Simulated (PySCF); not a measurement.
C8H13ClO at 2 levels of theory: results, times and hardware

C8H13ClO (SMILES COC1C=CC(C)C(Cl)C1) has 23 atoms, and is taken here as neutral and with spin multiplicity 1. An NMR calculation at the PBE0/pcSseg-1 level (242 basis functions) finished in 61 s in PySCF, on 1 thread of an Arm Neoverse V2.

Neighbour distances: C–Cl 1.79 Å, C–O 1.40 to 1.42 Å, C–C 1.32 to 1.54 Å, C–H 1.08 to 1.10 Å. NMR calculations, computed with PySCF 2.14.0 (with in-house routines). Settings: pcSseg-1 (242 functions); density fitting. Each run used 1 thread of an Arm Neoverse V2.

Method    Mean C shielding (ppm)  Mean H shielding (ppm)  HOMO–LUMO gap (eV)  Wall time  Notes
PBE0      116.0                   28.61                   7.55                61 s
mPW1PW91  115.1                   28.57                   7.59                77 s       continuum solvent, chloroform

No ratio is drawn from the two times, since the runs differ in settings.

Times are wall-clock times, each measured once on a shared host, where other jobs can slow it. Results belong to these settings; their convergence is not shown here.
